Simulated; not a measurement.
# CH5B2Si at 6 levels of theory: results, times and hardware

CH5B2Si (SMILES [CH-]=BB[SiH3]) has 9 atoms, and is taken here with a charge of −1 and with spin multiplicity 1. A run at the CCSD(T)/def2-TZVPPD level (244 basis functions) finished in 6.3 min, on 2 threads of an Intel Xeon Platinum 8488C (Sapphire Rapids).

Neighbour distances include: B–Si 2.01 Å, B–C 1.34 Å, B–B 1.60 Å, Si–H 1.50 to 1.51 Å. Single points, computed with an electronic-structure code. Settings: def2-TZVPPD (244 functions). Hardware for each run: 2 threads of an Intel Xeon Platinum 8488C (Sapphire Rapids).

| Method | Energy (hartree) | Correlation energy (hartree) | HOMO–LUMO gap (eV) | Wall time | Notes |
| --- | --- | --- | --- | --- | --- |
| PBE-D4 | −379.98989 | – | – | 4.8 s |  |
| r²SCAN-D4 | −380.18756 | – | – | 6.5 s |  |
| B3LYP-D4 | −380.32695 | – | – | 5.0 s |  |
| PBE0-D4 | −380.02816 | – | 3.10 | 6.0 s |  |
| ωB97M-V | −380.19236 | – | – | 34 s |  |
| CCSD(T) | −379.59629 | −0.58149 | – | 6.3 min | 8 frozen orbitals |

With matching settings and hardware, r²SCAN-D4 took about 1.4 times as long as PBE-D4, ωB97M-V about 7.1 times and CCSD(T) about 78 times.

The CCSD(T) run was launched with `dft run in.yaml --threads 2 --pin off --events-out ev --progress --plain --max-ram 4352MiB`.

Times are wall-clock times, each measured once on a shared host, where other jobs can slow it. The program was a development build of December 2026, and later builds may differ in speed. Unless noted, its times include a search for a lower state from other starts. Results belong to these settings; their convergence is not shown here.
